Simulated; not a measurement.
# The cost of calculations on Al2Te3

The system is a crystal of composition Al2Te3. A run at the r²SCAN level (10 atoms, 6×6×4 k mesh) took 86 s, on 1 thread of an Intel Xeon 6975P-C (Granite Rapids). Every run below took under five minutes.

Cell: 10 atoms, space group Cc, edges of 7.451, 7.451 and 7.319 Å, angles of 99°, 99° and 120.8°, 33.09 Å³ per atom. Single points, run with an electronic-structure code. Settings: a 6×6×4 k mesh; no spin polarisation. Each run used 1 thread of an Intel Xeon 6975P-C (Granite Rapids).

| Method | Basis | Gap (eV) | Pressure (GPa) | Largest force (eV/Å) | Wall time | Notes |
| --- | --- | --- | --- | --- | --- | --- |
| PBE | PAW, 420 eV | 1.53 | – | – | 73 s | started from an earlier run; also analysis of states |
| r²SCAN | PAW, 500 eV | 1.90 | −1.0 | 0.207 | 86 s | also forces and stress |

No cost ratio is given, since the runs differ in settings.

The r²SCAN run was launched with `dft run input.yaml --threads 1 --pin off --max-ram 2560MiB --backend cpu --events-out ev --progress --plain --runs-dir out`.

Times are wall-clock times, each measured once on a host shared with other jobs, which makes it rough. The program was a development build of December 2026, and later builds may differ in speed. Gaps are read on the k mesh, which can miss the band edges. The results hold for the settings shown, and need not be converged.
